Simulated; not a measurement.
# C5H11Al at 2 levels of theory: results, times and hardware

C5H11Al (SMILES CC1(C)C[CH]1[AlH2]) has 17 atoms, and is taken here as neutral and with spin multiplicity 1. A run at the r²SCAN-D4/def2-SVP level (143 basis functions) needed 2.3 s, on 4 threads of an Arm Neoverse V1. Every run below took under ten seconds.

Neighbour distances: Al–C 1.98 Å, C–C 1.49 to 1.53 Å, Al–H 1.55 to 1.56 Å, C–H 1.08 to 1.10 Å. Single points, computed with an electronic-structure code. Hardware for each run: 4 threads of an Arm Neoverse V1.

| Method | Basis | Energy (hartree) | Wall time | Notes |
| --- | --- | --- | --- | --- |
| r²SCAN-D4 | def2-SVP (143 functions) | −439.16235 | 2.3 s | no search from other starts |
| HF | STO-3G (45 functions) | −432.42207 | 0.19 s |  |

No cost ratio is given, since the runs differ in settings.

The r²SCAN-D4/def2-SVP run was launched with `dft run input.yaml --threads 4 --pin off --max-ram 7830MiB --events-out events.jsonl --progress --plain --runs-dir runs`.

Times are wall-clock times, each measured once on a shared host, where other jobs can slow it. The program was a development build of December 2026, and later builds may differ in speed. Unless noted, its times include a search for a lower state from other starts. Results belong to these settings; their convergence is not shown here.
